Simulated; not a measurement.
# The cost of calculations on Sn12H6O20Cl12

Sn12H6O20Cl12 has 50 atoms, and is taken here with a charge of +2 and with spin multiplicity 3, which need not be its ground state. A run at the PBE0-D4/def2-SVP level (838 basis functions) took 2.1 min, on one NVIDIA H100 GPU and 11 threads of an AMD EPYC 7R13 (Zen 3). Every run below took under five minutes.

Neighbour distances: Sn–Sn 3.25 to 3.35 Å, Sn–Cl 2.29 to 2.31 Å, Sn–O 2.05 to 2.11 Å, O–H 0.97 Å. Single points, computed with an electronic-structure code. Settings: def2-SVP (838 functions); unrestricted; no search from other starts; density fitting; core potential. Hardware for each run: one NVIDIA H100 GPU and 11 threads of an AMD EPYC 7R13 (Zen 3).

| Method | Energy (hartree) | Wall time | Notes |
| --- | --- | --- | --- |
| PBE-D4 | −9596.37885 | 31 s | started from an earlier run |
| PBE0-D4 | −9596.81704 | 2.1 min |  |

No cost ratio is given, since the runs differ in settings.

The PBE0-D4 run was launched with `dft run in.yaml --threads 11 --pin off --events-out ev --progress --plain --max-ram 174080MiB --backend cuda --devices 0, --max-vram 75GiB`.

Times are wall-clock times, each measured once on a shared host, where other jobs can slow it. The program was a development build of December 2026, and later builds may differ in speed. The results hold for the settings shown, and need not be converged.
